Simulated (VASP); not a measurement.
CmSe at 2 levels of theory: results, times and hardware

The system is a crystal of composition CmSe. A run at the r²SCAN level (2 atoms, 8×8×8 k mesh) finished in 8.4 min in VASP, with 1 MPI rank on an AMD EPYC (Zen 5). Every run below took under ten minutes.

Cell: 2 atoms, space group Fm-3m, edges of 4.159 Å, angles of 60°, 25.43 Å³ per atom. Single points with populations and fields on a grid, run with VASP 6.6.1. Settings: an 8×8×8 k mesh; spin-polarised.

Method  Basis                 Gap (eV)  Pressure (GPa)  Net moment (μB)  Wall time  Hardware                      Notes
PBE+U   PAW (Cm, Se), 500 eV  none      −0.4            6.79             76 s       1 MPI rank, Intel Xeon        U = 1.3 eV on Cm
r²SCAN  PAW (Cm, Se), 800 eV  none      −1.3            6.83             8.4 min    1 MPI rank, AMD EPYC (Zen 5)

No ratio is drawn from the two times, since the runs differ in hardware and settings. The time of r²SCAN includes a first step with PBE, which took 2.5 min.

Each step of the r²SCAN run was launched with:
    mpirun -np 1 vasp_std > vasp.out

Times are wall-clock times, each measured once on a shared host, where other jobs can slow it. Some runs may not have reached the lowest state. Results belong to these settings; their convergence is not shown here.
